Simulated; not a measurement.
# BGeNH8O: results and run times by method

BGeNH8O (SMILES [BH3-][OH+][GeH2][NH2]) has 12 atoms, and is taken here as neutral and with spin multiplicity 1. A run at the r²SCAN-D4/def2-SVP level (114 basis functions) needed 2.2 s, on 2 threads of an Arm Neoverse V1. Every run below took under ten seconds.

Neighbour distances include: Ge–O 1.78 Å, Ge–N 1.81 Å, B–O 1.67 Å, Ge–H 1.49 to 1.50 Å. Single points, computed with an electronic-structure code. Hardware for each run: 2 threads of an Arm Neoverse V1.

| Method | Basis | Energy (hartree) | Wall time | Notes |
| --- | --- | --- | --- | --- |
| r²SCAN-D4 | def2-SVP (114 functions) | −2236.16178 | 2.2 s | no search from other starts |
| HF | STO-3G (41 functions) | −2208.41371 | 0.20 s |  |

No ratio is drawn from the two times, since the runs differ in settings.

The r²SCAN-D4/def2-SVP run was launched with `dft run input.yaml --threads 2 --pin off --max-ram 4350MiB --events-out events.jsonl --progress --plain --runs-dir runs`.

Times are wall-clock times, each measured once on a host shared with other jobs, which makes it rough. The program was a development build of December 2026, and later builds may differ in speed. Unless noted, its times include a search for a lower state from other starts. The results hold for the settings shown, and need not be converged.
